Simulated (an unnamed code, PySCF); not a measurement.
# C3H9B2N at 4 levels of theory: results, times and hardware

C3H9B2N (SMILES BNBC(=C)C) has 15 atoms, and is taken here as neutral and with spin multiplicity 1. A run at the CCSD(T)/def2-SVP level (129 basis functions) finished in 32 s in the unnamed code, on 2 threads of an Intel Xeon at 2.7 GHz.

Neighbour distances include: C–C 1.35 to 1.51 Å, B–N 1.42 to 1.43 Å, B–C 1.56 Å, N–H 1.02 Å. Single points, run with the unnamed code. Each run used 2 threads of an Intel Xeon at 2.7 GHz.

| Method | Basis | Energy (hartree) | Correlation energy (hartree) | Wall time | Notes |
| --- | --- | --- | --- | --- | --- |
| MP2 | def2-TZVPP (312 functions) | −223.70623 | −0.90665 | 19 s | 6 frozen orbitals |
| CCSD(T) | def2-SVP (129 functions) | −223.39324 | −0.83819 | 32 s | 6 frozen orbitals |

No cost ratio is given, since the runs differ in settings.

Another geometry was used too. Neighbour distances include: B–N 1.41 to 1.42 Å, C–C 1.33 to 1.51 Å, B–C 1.56 Å, N–H 1.01 Å. NMR calculation with field gradients, run with PySCF 2.14.0 (with in-house routines). Settings: pcSseg-1 (147 functions); density fitting; PBE0. Result: mean C shielding 77.1 ppm, mean H shielding 26.93 ppm, HOMO–LUMO gap 6.20 eV.

A busy host probably lengthened the run of PBE0.

Another geometry was used too. Neighbour distances include: C–C 1.33 to 1.51 Å, B–N 1.41 to 1.42 Å, B–C 1.56 Å, N–H 1.01 Å. Single point, computed with the unnamed code. Settings: def2-SVP (129 functions); no search from other starts. r²SCAN-D4 took 3.3 s on 2 threads of an Intel Xeon at 2.7 GHz. Result: energy −223.90927 hartree.

The CCSD(T)/def2-SVP run was launched with `dft run input.yaml --threads 2 --pin off --max-ram 4350MiB --events-out events.jsonl --progress --plain --runs-dir runs`.

Each time is the wall time of a single run on a shared host, where other jobs can slow it. The times of the unnamed code are those of a development build of December 2026. Unless noted, its times include a search for a lower state from other starts. The results hold for the settings shown, and need not be converged.
